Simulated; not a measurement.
# LiPt2Zn: results and run times by method

The system is a crystal of composition LiPt2Zn. A relaxation of cell and atoms at the r²SCAN level (4 atoms, 14×14×14 k mesh) took 2.2 min, on 1 thread of an Arm Neoverse V1.

Starting cell: 4 atoms, space group Fm-3m, edges of 4.268 Å, angles of 60°, 13.75 Å³ per atom. Relaxations of cell and atoms, computed with an electronic-structure code. Settings: a 14×14×14 k mesh; no spin polarisation. Hardware for each run: 1 thread of an Arm Neoverse V1.
- PBE (plane waves to 420 eV with PAW): 28 s; relaxed volume 13.76 Å³/atom, no gap
- r²SCAN (plane waves to 500 eV with PAW): 2.2 min; relaxed volume 13.34 Å³/atom, no gap

No ratio is drawn from the two times, since the runs differ in settings.

The r²SCAN run was launched with `dft run input.yaml --threads 1 --pin off --max-ram 2560MiB --backend cpu --events-out ev --progress --plain --runs-dir out`.

Each time is the wall time of a single run on a host shared with other jobs, which makes it rough. The times of the program are those of a development build of December 2026. The results hold for the settings shown, and need not be converged.
